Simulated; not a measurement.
# Timings for LiBa8Zr7O24: PBEsol and HSE06

The system is a supercell of composition LiBa8Zr7O24 with a charge of −3 per cell. A run at the HSE06 level (40 atoms, 1×1×1 shifted k mesh) finished in 1.7 min, on 7 threads of an Arm Neoverse V2. Every run below took under five minutes.

Cell: 40 atoms, edges of 8.362 Å, angles of 90°, 14.62 Å³ per atom. Single point with forces, populations and analysis of states, computed with an electronic-structure code. Settings: plane waves to 420 eV with PAW; a 1×1×1 shifted k mesh; no spin polarisation; symmetry off. HSE06 took 1.7 min on 7 threads of an Arm Neoverse V2. Result: gap 5.24 eV, largest force 0.244 eV/Å.

Starting cell: 40 atoms, edges of 8.362 Å, angles of 90°, 14.62 Å³ per atom. Its atoms' positions may differ from those above. Relaxation of the atoms, run with an electronic-structure code. Further output: populations. Settings: plane waves to 420 eV with PAW; a 1×1×1 shifted k mesh; no spin polarisation; symmetry off. PBEsol took 30 s on 7 threads of an Arm Neoverse V2. Result: gap 3.59 eV.

The HSE06 run was launched with `dft run in.yaml --threads 7 --pin off --max-ram 13300MiB --runs-dir r --events-out ev --progress --plain`.

Each time is the wall time of a single run on a host shared with other jobs, which makes it rough. The times of the program are those of a development build of December 2026. Gaps lie between the cell's highest filled and lowest empty level on the k mesh. The 1×1×1 mesh is coarse, and a denser one would cost more. Results belong to these settings; their convergence is not shown here.
